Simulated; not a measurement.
# What PBE and RPA@PBE cost for C12H24Cl3FeO3

C12H24Cl3FeO3 has 43 atoms, and is taken here as neutral and with spin multiplicity 2. A run at the RPA@PBE/def2-SVP level (415 basis functions) took 23 s, on one NVIDIA H100 GPU and 2 threads of an AMD EPYC 7R13 (Zen 3), building on an earlier run. Every run below took under a minute.

Neighbour distances include: Fe–Cl 2.23 Å, Fe–O 2.11 to 2.12 Å, C–O 1.46 to 1.47 Å, C–C 1.52 to 1.53 Å. Single points, computed with an electronic-structure code. Settings: unrestricted; no search from other starts; started from an earlier run. Hardware for each run: one NVIDIA H100 GPU and 2 threads of an AMD EPYC 7R13 (Zen 3).

| Method | Basis | Energy (hartree) | Correlation energy (hartree) | Wall time | Notes |
| --- | --- | --- | --- | --- | --- |
| PBE-D4 | def2-TZVP (765 functions) | −3340.50280 | – | 16 s | density fitting |
| r²SCAN-D4 | def2-TZVP (765 functions) | −3341.65524 | – | 18 s | density fitting |
| BHLYP-D4 | def2-TZVP (765 functions) | −3341.69398 | – | 20 s | density fitting |
| LC-ωPBE | def2-TZVP (765 functions) | −3341.11500 | – | 36 s | density fitting |
| PBE0-D4 | def2-TZVP (765 functions) | −3340.66383 | – | 37 s | density fitting |
| B2PLYP | def2-TZVP (765 functions) | −3340.88858 | – | 46 s | 35 frozen orbitals; density fitting |
| MP2 | def2-SVP (415 functions) | −3335.79701 | −2.98181 | 16 s | 35 frozen orbitals |
| RPA@PBE | def2-SVP (415 functions) | −3337.47832 | −4.94866 | 23 s | 35 frozen orbitals |

No ratio to PBE-D4/def2-TZVP is drawn for the higher levels, because of different settings or a start from an earlier run. ⟨S²⟩ of the unrestricted determinant reaches 2.07, against 0.75 for a pure spin state.

The RPA@PBE/def2-SVP run was launched with `dft run in.yaml --threads 2 --pin off --events-out ev --progress --plain --max-ram 32768MiB --backend cuda --devices 0, --max-vram 18GiB`.

Each time is the wall time of a single run on a shared host, where other jobs can slow it. Other jobs may have used the GPU too. The times of the program are those of a development build of December 2026. The results hold for the settings shown, and need not be converged.
